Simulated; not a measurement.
# What r²SCAN and CCSD(T) cost for C5H9OS

C5H9OS (SMILES CSC(C)CC#[O+]) has 16 atoms, and is taken here with a charge of +1 and with spin multiplicity 1. A run at the CCSD(T)/def2-SVP level (147 basis functions) needed 31 s, on 4 threads of an Arm Neoverse V2. Every run below took under a minute.

Neighbour distances: C–S 1.80 to 1.81 Å, C–O 1.14 Å, C–C 1.42 to 1.62 Å, C–H 1.11 to 1.12 Å. Single points, run with an electronic-structure code. Hardware for each run: 4 threads of an Arm Neoverse V2.
- MP2 (def2-TZVPP, 354 functions; 11 frozen orbitals): 8.7 s; energy −668.03954 hartree, correlation energy −1.23512 hartree
- CCSD(T) (def2-SVP, 147 functions; 11 frozen orbitals): 31 s; energy −667.46029 hartree, correlation energy −1.10613 hartree

No ratio is drawn from the two times, since the runs differ in settings.

Another geometry was used too. Neighbour distances: C–S 1.80 to 1.81 Å, C–O 1.13 Å, C–C 1.37 to 1.62 Å, C–H 1.09 to 1.10 Å. Single point, computed with an electronic-structure code. Settings: def2-SVP (147 functions); no search from other starts. r²SCAN-D4 took 1.9 s on 4 threads of an Arm Neoverse V2. Result: energy −668.55292 hartree.

The CCSD(T)/def2-SVP run was launched with `dft run input.yaml --threads 4 --pin off --max-ram 7830MiB --events-out events.jsonl --progress --plain --runs-dir runs`.

Times are wall-clock times, each measured once on a shared host, where other jobs can slow it. The program was a development build of December 2026, and later builds may differ in speed. Unless noted, its times include a search for a lower state from other starts. Results belong to these settings; their convergence is not shown here.
